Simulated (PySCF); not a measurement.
The cost of calculations on CH8GeOSi

CH8GeOSi (SMILES [CH3][GeH2][O][SiH3]) has 12 atoms, and is taken here as neutral and with spin multiplicity 1. An NMR calculation at the PBE0/pcSseg-1 level (139 basis functions) took 30 s in PySCF, on 1 thread of an Intel Xeon at 2.5 GHz. Every run below took under five minutes.

Neighbour distances include: Ge–O 1.78 Å, Ge–C 1.94 Å, Si–O 1.65 Å, Ge–H 1.54 Å. NMR calculations, computed with PySCF 2.14.0 (with in-house routines). Settings: density fitting. Each one ran with 1 thread of an Intel Xeon at 2.5 GHz.

Method   Basis                     Mean C shielding (ppm)  Mean H shielding (ppm)  HOMO–LUMO gap (eV)  Wall time  Notes
PBE0     pcSseg-1 (139 functions)  185.9                   27.86                   8.47                30 s       continuum solvent, water
ωB97X-D  pcSseg-2 (290 functions)  185.7                   28.02                   11.78               2.4 min

No cost ratio is given, since the runs differ in settings.

Times are wall-clock times, each measured once on a host shared with other jobs, which makes it rough. Results belong to these settings; their convergence is not shown here.
